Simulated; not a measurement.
# What PBE and CCSD(T) cost for AsTe2

AsTe2 has 3 atoms, and is taken here with a charge of +1 and with spin multiplicity 1. A run at the CCSD(T)/def2-TZVPP level (148 basis functions) finished in 10 s, on 4 threads of an Arm Neoverse V1, building on an earlier run.

Neighbour distances: Te–Te 2.84 Å, As–Te 2.46 Å. Single points, run with an electronic-structure code. Each one ran with 4 threads of an Arm Neoverse V1.

| Method | Basis | Energy (hartree) | Correlation energy (hartree) | HOMO–LUMO gap (eV) | Wall time | Notes |
| --- | --- | --- | --- | --- | --- | --- |
| PBE-D4 | def2-TZVP (148 functions) | −2771.37652 | – | 0.69 | 1.3 s | no search from other starts; core potential; started from an earlier run |
| r²SCAN-D4 | def2-SVPD (108 functions) | −2771.61270 | – | – | 7.0 s | core potential; also forces |
| HF | STO-3G (72 functions) | −15303.40255 | – | 7.03 | 0.60 s | no search from other starts |
| B3LYP-D4 | def2-TZVP (148 functions) | −2771.92676 | – | 1.80 | 2.1 s | no search from other starts; core potential; started from an earlier run |
| HSE06-D4 | def2-TZVP (148 functions) | −2771.45765 | – | 1.38 | 2.3 s | no search from other starts; core potential; started from an earlier run |
| ωB97M-V | def2-TZVP (148 functions) | −2771.51381 | – | 5.80 | 6.5 s | no search from other starts; core potential; started from an earlier run |
| PBE-QIDH | def2-TZVP (148 functions) | −2770.79522 | – | – | 3.8 s | 17 frozen orbitals; no search from other starts; core potential; started from an earlier run |
| MP2 | def2-TZVP (148 functions) | −2769.14378 | −1.16300 | – | 2.4 s | 17 frozen orbitals; no search from other starts; core potential; started from an earlier run |
| RPA@PBE | def2-TZVP (148 functions) | −2769.43400 | −1.50522 | – | 3.6 s | 17 frozen orbitals; no search from other starts; core potential; started from an earlier run |
| CCSD(T) | def2-TZVPP (148 functions) | −2769.12417 | −1.14340 | – | 10 s | 17 frozen orbitals; no search from other starts; core potential; started from an earlier run |

No ratio to PBE-D4/def2-TZVP is drawn for the higher levels, because of different settings or a start from an earlier run.

The CCSD(T)/def2-TZVPP run was launched with `dft run in.yaml --threads 4 --pin off --events-out ev --progress --plain --max-ram 3916MiB`.

Times are wall-clock times, each measured once on a shared host, where other jobs can slow it. The program was a development build of December 2026, and later builds may differ in speed. Unless noted, its times include a search for a lower state from other starts. The results hold for the settings shown, and need not be converged.
